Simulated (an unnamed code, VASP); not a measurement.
CO2: results and run times by method

The system is a crystal of composition CO2. A relaxation of cell and atoms at the r²SCAN+rVV10 level (3 atoms, 12×12×4 k mesh) took 19 s in the unnamed code, on 2 threads of an Arm Neoverse V2.

Starting cell: 3 atoms, space group P-3m1, edges of 2.345, 2.345 and 5.353 Å, angles of 90°, 90° and 120°, 8.50 Å³ per atom. Relaxation of cell and atoms, computed with the unnamed code. Settings: plane waves to 500 eV with PAW; a 12×12×4 k mesh; no spin polarisation. r²SCAN+rVV10 took 19 s on 2 threads of an Arm Neoverse V2. Result: relaxed volume 7.23 Å³/atom, gap 5.09 eV.

Starting cell: 3 atoms, space group P-3m1, edges of 2.690, 2.690 and 4.304 Å, angles of 90°, 90° and 120°, 8.99 Å³ per atom. Relaxation of cell and atoms, run with VASP 6.6.1. Settings: plane waves to 1340 eV with PAW (C_h, O_h); a 9×9×5 k mesh; no spin polarisation; PBEsol. Result: relaxed volume 7.88 Å³/atom, gap 4.82 eV.

The r²SCAN+rVV10 run was launched with:
    dft run input.yaml --threads 2 --pin off --max-ram 2211MiB --backend cpu --events-out ev --progress --plain --runs-dir out

Times are wall-clock times, each measured once on a host shared with other jobs, which makes it rough. The times of the unnamed code are those of a development build of December 2026. Gaps are read on the k mesh, which can miss the band edges. Results belong to these settings; their convergence is not shown here.
